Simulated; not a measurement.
# CH5MgSi at 2 levels of theory: results, times and hardware

CH5MgSi has 8 atoms, and is taken here with a charge of −1 and with spin multiplicity 3, which need not be its ground state. A run at the r²SCAN-D4/def2-SVPD level (105 basis functions) finished in 3.3 s, on 2 threads of an Arm Neoverse V1.

Neighbour distances include: Mg–Si 2.94 Å, Si–C 1.85 Å, Mg–C 2.21 Å, Si–H 1.52 Å. Single points, computed with an electronic-structure code. Settings: unrestricted. Each one ran with 2 threads of an Arm Neoverse V1.
- r²SCAN-D4 (def2-SVPD, 105 functions; no search from other starts): 3.3 s; energy −530.33617 hartree
- HF (STO-3G, 28 functions): 0.12 s; energy −522.70039 hartree

No cost ratio is given, since the runs differ in settings.

The r²SCAN-D4/def2-SVPD run was launched with `dft run input.yaml --threads 2 --pin off --max-ram 4350MiB --events-out events.jsonl --progress --plain --runs-dir runs`.

Each time is the wall time of a single run on a host shared with other jobs, which makes it rough. The program was a development build of December 2026, and later builds may differ in speed. Unless noted, its times include a search for a lower state from other starts. Results belong to these settings; their convergence is not shown here.
